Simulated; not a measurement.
# What PBE0 and CCSD(T) cost for BSiPH3

BSiPH3 has 6 atoms, and is taken here with a charge of +1 and with spin multiplicity 1. A run at the CCSD(T)/def2-TZVPP level (157 basis functions) took 9.0 s, on 2 threads of an Intel Xeon Platinum 8375C (Ice Lake).

Neighbour distances include: Si–P 2.16 Å, B–P 1.79 Å, B–Si 2.39 Å, P–H 1.41 Å. Single points, computed with an electronic-structure code. Hardware for each run: 2 threads of an Intel Xeon Platinum 8375C (Ice Lake).

| Method | Basis | Energy (hartree) | Correlation energy (hartree) | HOMO–LUMO gap (eV) | Wall time | Notes |
| --- | --- | --- | --- | --- | --- | --- |
| PBE0 | def2-TZVPD (150 functions) | −656.88842 | – | 5.06 | 2.1 s | also forces |
| CCSD(T) | def2-TZVPP (157 functions) | −656.19710 | −0.40051 | – | 9.0 s | 11 frozen orbitals |

No cost ratio is given, since the runs differ in settings.

The CCSD(T)/def2-TZVPP run was launched with `dft run input.yaml --threads 2 --pin off --max-ram 4350MiB --events-out events.jsonl --progress --plain --runs-dir runs`.

Times are wall-clock times, each measured once on a shared host, where other jobs can slow it. The times of the program are those of a development build of December 2026. Unless noted, its times include a search for a lower state from other starts. The results hold for the settings shown, and need not be converged.
